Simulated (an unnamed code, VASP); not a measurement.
# CaCdO3: results and run times by method

The system is a crystal of composition CaCdO3. A run at the r²SCAN level (10 atoms, 8×8×8 k mesh) finished in 15 min in VASP, with 1 MPI rank on an AMD EPYC (Zen 5).

Starting cell: 5 atoms, space group Pm-3m, edges of 4.136 Å, angles of 90°, 14.15 Å³ per atom. Relaxation of cell and atoms, computed with the unnamed code. Further output: populations and fields on a grid. Settings: plane waves to 420 eV with PAW; a 10×10×10 k mesh; spin-polarised PBE. Result: relaxed volume 14.05 Å³/atom, no gap.

Another cell: 10 atoms, space group Pm-3m, edges of 5.494 Å, angles of 60°, 11.72 Å³ per atom. Single point, run with VASP 6.6.1. Settings: plane waves to 660 eV with PAW (Ca_sv, Cd, O); an 8×8×8 k mesh; no spin polarisation. r²SCAN took 15 min with 1 MPI rank on an AMD EPYC (Zen 5). Result: no gap, pressure 25.8 GPa.

The time of r²SCAN includes a first step with PBE, which took 3.8 min.

Each step of the r²SCAN run was launched with `mpirun -np 1 vasp_std > vasp.out`.

Times are wall-clock times, each measured once on a shared host, where other jobs can slow it. The unnamed code was a development build of December 2026. Some runs may not have reached the lowest state. The results hold for the settings shown, and need not be converged.
